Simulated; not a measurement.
# C2H3NTe at 2 levels of theory: results, times and hardware

C2H3NTe has 7 atoms, and is taken here with a charge of +1 and with spin multiplicity 2. A run at the CCSD/def2-mTZVP level (102 basis functions) needed 2.4 min, on 2 threads of an Arm Neoverse V1.

Neighbour distances include: C–Te 2.00 Å, C–N 1.33 Å, C–C 1.21 Å, Te–H 1.67 Å. Single points, run with an electronic-structure code. Settings: unrestricted; core potential. Each run used 2 threads of an Arm Neoverse V1.

| Method | Basis | Energy (hartree) | Correlation energy (hartree) | Wall time | Notes |
| --- | --- | --- | --- | --- | --- |
| B3LYP5 | def2-TZVP (161 functions) | −400.39151 | – | 16 s |  |
| CCSD | def2-mTZVP (102 functions) | −399.19441 | −0.58534 | 2.4 min | 7 frozen orbitals |

No cost ratio is given, since the runs differ in settings.

The CCSD/def2-mTZVP run was launched with `dft run in.yaml --threads 2 --pin off --events-out ev --progress --plain --max-ram 4352MiB`.

Times are wall-clock times, each measured once on a shared host, where other jobs can slow it. The times of the program are those of a development build of December 2026. Unless noted, its times include a search for a lower state from other starts. The results hold for the settings shown, and need not be converged.
